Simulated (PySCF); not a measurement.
# NdH18O9: results and run times by method

NdH18O9 has 28 atoms, and is taken here with a charge of +3 and with spin multiplicity 1. A run at the B3LYP level (249 basis functions) needed 78 s in PySCF, on 4 threads of an AMD EPYC 9R45 (Zen 5), building on an earlier run. Every run below took under five minutes.

Neighbour distances: Nd–O 2.53 to 2.55 Å, O–H 0.98 Å. Single points with forces, computed with PySCF 2.14.0. Settings: Nd lcecp-1-SVP with ECP49, O def2-SVP, H def2-SVP (249 functions); density fitting; 3 f electrons in the core, outside the multiplicity; started from an earlier run. Hardware for each run: 4 threads of an AMD EPYC 9R45 (Zen 5).
- TPSS: 57 s; energy −720.63761 hartree, HOMO–LUMO gap 7.46 eV
- B3LYP: 78 s; energy −720.62069 hartree, HOMO–LUMO gap 9.19 eV
- TPSSh: 92 s; energy −720.56266 hartree, HOMO–LUMO gap 8.54 eV
- ωB97X: 96 s; energy −720.45982 hartree, HOMO–LUMO gap 14.51 eV

No ratio to TPSS is drawn for B3LYP, TPSSh or ωB97X, because of a start from an earlier run.

The B3LYP run was launched with `OMP_NUM_THREADS=4 python run.py`.

Times are wall-clock times, each measured once on a host shared with other jobs, which makes it rough. The results hold for the settings shown, and need not be converged.
